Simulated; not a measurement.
# Timings for C3H7N: B3LYP and B2PLYP

C3H7N has 11 atoms, and is taken here with a charge of −1 and with spin multiplicity 2. A run at the B2PLYP/def2-TZVP level (166 basis functions) took 17 s, on 4 threads of an Arm Neoverse V2. Every run below took under a minute.

Neighbour distances: C–N 1.42 Å, C–C 1.43 to 1.72 Å, N–H 0.83 to 1.10 Å, C–H 0.80 to 1.33 Å. The geometry need not be a minimum. Single point, run with an electronic-structure code. Settings: ANO-RCC-VTZP (218 functions); unrestricted. B3LYP-D4 took 11 s on 4 threads of an Arm Neoverse V2. Result: energy −173.08689 hartree.

Another geometry was used too. Neighbour distances: C–N 1.46 Å, C–C 1.46 to 1.51 Å, N–H 1.01 to 1.03 Å, C–H 1.02 to 1.12 Å. The geometry need not be a minimum. Single point with forces, run with an electronic-structure code. Settings: def2-TZVP (166 functions); unrestricted. B2PLYP (4 frozen orbitals) took 17 s on 4 threads of an Arm Neoverse V2. Result: energy −173.03633 hartree.

The B2PLYP/def2-TZVP run was launched with `dft run in.yaml --threads 4 --pin off --events-out ev --progress --plain --max-ram 10444MiB`.

Times are wall-clock times, each measured once on a host shared with other jobs, which makes it rough. The program was a development build of December 2026, and later builds may differ in speed. Unless noted, its times include a search for a lower state from other starts. Results belong to these settings; their convergence is not shown here.
